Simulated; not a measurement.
# How long does r²SCAN take for C5H10Si2?

C5H10Si2 (SMILES C=C(C)[SiH2]C#C[SiH3]) has 17 atoms, and is taken here as neutral and with spin multiplicity 1. A run at the r²SCAN-D4/def2-SVP level (156 basis functions) needed 2.4 s, on 4 threads of an Arm Neoverse V2. Every run below took under ten seconds.

Neighbour distances: Si–C 1.85 to 1.89 Å, C–C 1.21 to 1.50 Å, Si–H 1.47 Å, C–H 1.08 to 1.09 Å. Single points, run with an electronic-structure code. Each run used 4 threads of an Arm Neoverse V2.
- r²SCAN-D4 (def2-SVP, 156 functions; no search from other starts): 2.4 s; energy −774.95506 hartree
- HF (STO-3G, 53 functions): 0.20 s; energy −763.98732 hartree

No cost ratio is given, since the runs differ in settings.

The r²SCAN-D4/def2-SVP run was launched with `dft run input.yaml --threads 4 --pin off --max-ram 7830MiB --events-out events.jsonl --progress --plain --runs-dir runs`.

Times are wall-clock times, each measured once on a host shared with other jobs, which makes it rough. The times of the program are those of a development build of December 2026. Unless noted, its times include a search for a lower state from other starts. Results belong to these settings; their convergence is not shown here.
